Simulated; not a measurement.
The cost of calculations on ZrHO

ZrHO has 3 atoms, and is taken here as neutral and with spin multiplicity 4, which need not be its ground state. A run at the CCSD(T)/def2-QZVPP level (168 basis functions) needed 45 s, on one NVIDIA H100 GPU and 2 threads of an AMD EPYC 7R13 (Zen 3).

Neighbour distances: Zr–O 1.72 Å, Zr–H 1.86 Å. Single points, run with an electronic-structure code. Settings: unrestricted; core potential.

Method    Basis                       Energy (hartree)  Correlation energy (hartree)  Wall time  Hardware                                            Notes
BLYP      def2-SVP (50 functions)     −122.62419        –                             14 s       1 thread, Arm Neoverse V1
PBE       def2-SVP (50 functions)     −122.59763        –                             15 s       1 thread, Arm Neoverse V1
r²SCAN    def2-SVP (50 functions)     −122.64300        –                             29 s       1 thread, Arm Neoverse V1
HF        def2-SVP (50 functions)     −121.77832        –                             2.8 s      1 thread, Arm Neoverse V1
B3LYP     def2-SVP (50 functions)     −122.66679        –                             5.5 s      1 thread, Arm Neoverse V1
PBE0      def2-SVP (50 functions)     −122.55965        –                             4.0 s      1 thread, Arm Neoverse V1
ωB97M-V   def2-SVP (50 functions)     −122.52624        –                             25 s       1 thread, Arm Neoverse V1
B2PLYP    def2-SVP (50 functions)     −122.42806        –                             4.5 s      1 thread, Arm Neoverse V1                           5 frozen orbitals
MP2       def2-SVP (50 functions)     −122.12565        −0.34733                      4.1 s      1 thread, Arm Neoverse V1                           no frozen orbitals; also forces
RPA@PBE   def2-SVP (50 functions)     −122.17122        −0.45633                      16 s       1 thread, Arm Neoverse V1                           5 frozen orbitals
CCSD(T)   def2-SVP (50 functions)     −122.04795        −0.28082                      26 s       1 thread, Arm Neoverse V1                           5 frozen orbitals
CCSD(T)   def2-QZVPP (168 functions)  −122.25312        −0.36384                      45 s       1 × NVIDIA H100 + 2 threads, AMD EPYC 7R13 (Zen 3)  5 frozen orbitals
CCSDT(Q)  def2-SVP (50 functions)     −122.05002        −0.28288                      89 s       1 thread, Arm Neoverse V1                           5 frozen orbitals

No ratio to PBE/def2-SVP is drawn for the higher levels, because of different hardware or settings or searches for a lower state. Some correlated runs don't start from the lowest Hartree–Fock determinant. CCSDT(Q)/def2-SVP lies 2.07 millihartree below CCSD(T)/def2-SVP. The T1 diagnostic reaches 0.050, so coupled cluster is less dependable here than usual.

The CCSD(T)/def2-QZVPP run was launched with:
    dft run in.yaml --threads 2 --pin off --events-out ev --progress --plain --max-ram 15360MiB --backend cuda --devices 0, --max-vram 18GiB

Times are wall-clock times, each measured once on a host shared with other jobs, which makes it rough. Other jobs may have used the GPU too. The program was a development build of December 2026, and later builds may differ in speed. Unless noted, its times include a search for a lower state from other starts. Results belong to these settings; their convergence is not shown here.
